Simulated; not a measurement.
# The cost of calculations on BSi71N96H

The system is a supercell of composition BSi71N96H. A run at the HSE06 level (169 atoms, 1×1×1 k mesh) finished in 3.9 min, on 8 threads of an Intel Xeon Platinum 8488C (Sapphire Rapids), building on an earlier run. Every run below took under five minutes.

Cell: 169 atoms, edges of 13.273, 13.273 and 11.705 Å, angles of 90°, 90° and 120°, 10.57 Å³ per atom. Single points with forces, computed with an electronic-structure code. Settings: a 1×1×1 k mesh; no spin polarisation. Hardware for each run: 8 threads of an Intel Xeon Platinum 8488C (Sapphire Rapids).

| Method | Basis | Gap (eV) | Largest force (eV/Å) | Wall time | Notes |
| --- | --- | --- | --- | --- | --- |
| PBE | PAW (an earlier set), 420 eV | 4.24 | 0.019 | 10 s | started from an earlier run |
| r²SCAN | PAW (an earlier set), 500 eV | 4.86 | 0.413 | 25 s |  |
| HSE06 | PAW (an earlier set), 420 eV | 5.69 | 0.420 | 3.9 min | started from an earlier run; also populations and analysis of states |

No ratio to PBE is drawn for r²SCAN or HSE06, since the runs differ in settings. From PBE to HSE06 the gap goes from 4.24 to 5.69 eV.

The HSE06 run was launched with `dft run input.yaml --threads 8 --pin off --max-ram 19783MiB --backend cpu --events-out ev --progress --plain --runs-dir out`.

Each time is the wall time of a single run on a shared host, where other jobs can slow it. The program was a development build of December 2026, and later builds may differ in speed. Gaps lie between the cell's highest filled and lowest empty level on the k mesh. Results belong to these settings; their convergence is not shown here.
